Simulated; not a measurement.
LiH at 14 levels of theory: results, times and hardware

LiH has 2 atoms, and is taken here with a charge of −1 and with spin multiplicity 2. A run at the full CI/aug-cc-pVTZ level (69 basis functions) finished in 5.0 s, on 1 thread of an Arm Neoverse V1.

Neighbour distances: Li–H 1.70 Å. The geometry need not be a minimum. Single points, computed with an electronic-structure code.

Method         Basis                       Energy (hartree)  Correlation energy (hartree)  Wall time  Hardware                   Notes
PBE            aug-cc-pVTZ (69 functions)  −8.06219          –                             3.5 s      1 thread, Arm Neoverse V1  unrestricted
r²SCAN         aug-cc-pVTZ (69 functions)  −8.08113          –                             8.0 s      1 thread, Arm Neoverse V1  unrestricted; also forces
HF             aug-cc-pVTZ (69 functions)  −7.99629          –                             0.39 s     1 thread, Arm Neoverse V1  unrestricted
B3LYP          aug-cc-pVTZ (69 functions)  −8.10311          –                             4.4 s      1 thread, Arm Neoverse V1  unrestricted
CAM-B3LYP      aug-cc-pVTZ (69 functions)  −8.07720          –                             1.5 s      1 thread, Arm Neoverse V1  unrestricted
ωB97M-V        aug-cc-pVTZ (69 functions)  −8.06833          –                             4.9 s      1 thread, Arm Neoverse V1  unrestricted; also forces
B2PLYP         aug-cc-pVTZ (69 functions)  −8.06964          –                             5.5 s      1 thread, Arm Neoverse V1  1 frozen orbital; unrestricted
MP2            STO-3G (6 functions)        −7.79469          −0.01349                      0.06 s     1 thread, Arm Neoverse V2  no frozen orbitals; restricted open-shell
RPA@PBE        aug-cc-pVTZ (69 functions)  −8.08106          −0.08874                      7.0 s      1 thread, Arm Neoverse V1  1 frozen orbital; unrestricted
MRCISD+Q(3,3)  aug-cc-pVTZ (69 functions)  −8.03487          –                             1.4 s      1 thread, Arm Neoverse V2  frozen core; restricted open-shell
CCSD(T)        aug-cc-pVTZ (69 functions)  −8.03463          −0.03833                      13 s       1 thread, Arm Neoverse V1  1 frozen orbital; unrestricted; also forces
CCSDT          aug-cc-pVTZ (69 functions)  −8.03478          −0.03849                      31 s       1 thread, Arm Neoverse V1  1 frozen orbital; unrestricted
CCSDT(Q)       def2-SVPD (20 functions)    −8.01905          −0.03445                      1.7 s      1 thread, Arm Neoverse V2  1 frozen orbital; unrestricted; also forces
full CI        aug-cc-pVTZ (69 functions)  −8.03478          –                             5.0 s      1 thread, Arm Neoverse V1  1 frozen orbital; restricted open-shell

No ratio to PBE/aug-cc-pVTZ is drawn for the higher levels, because of different hardware or settings or searches for a lower state. The highest filled level lies above zero in at least one run, where the extra charge is then held only by the finite basis. CCSDT/aug-cc-pVTZ lies 0.15 millihartree below CCSD(T)/aug-cc-pVTZ.

The full CI/aug-cc-pVTZ run was launched with:
    dft run in.yaml --threads 1 --pin off --events-out ev --progress --plain --max-ram 2393MiB

Each time is the wall time of a single run on a shared host, where other jobs can slow it. The program was a development build of December 2026, and later builds may differ in speed. Unless noted, its times include a search for a lower state from other starts. The results hold for the settings shown, and need not be converged.
